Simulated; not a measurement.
What HF and r²SCAN cost for C4H4BFS

C4H4BFS (SMILES FC1=CBC(S)=C1) has 11 atoms, and is taken here as neutral and with spin multiplicity 1. A run at the r²SCAN-D4/def2-SVP level (122 basis functions) took 7.0 s, on 2 threads of an AMD EPYC (Zen 3). Every run below took under ten seconds.

Neighbour distances include: C–S 1.74 Å, C–F 1.33 Å, C–C 1.34 to 1.47 Å, B–C 1.53 to 1.61 Å. Single points, run with an electronic-structure code. Each run used 2 threads of an AMD EPYC (Zen 3).

Method     Basis                     Energy (hartree)  HOMO–LUMO gap (eV)  Wall time  Notes
r²SCAN-D4  def2-SVP (122 functions)  −677.14788        1.55                7.0 s      no search from other starts
HF         STO-3G (43 functions)     −667.46774        –                   1.4 s

No cost ratio is given, since the runs differ in settings.

The r²SCAN-D4/def2-SVP run was launched with:
    dft run input.yaml --threads 2 --pin off --max-ram 5220MiB --events-out events.jsonl --progress --plain --runs-dir runs

Times are wall-clock times, each measured once on a host shared with other jobs, which makes it rough. The program was a development build of December 2026, and later builds may differ in speed. Unless noted, its times include a search for a lower state from other starts. Results belong to these settings; their convergence is not shown here.
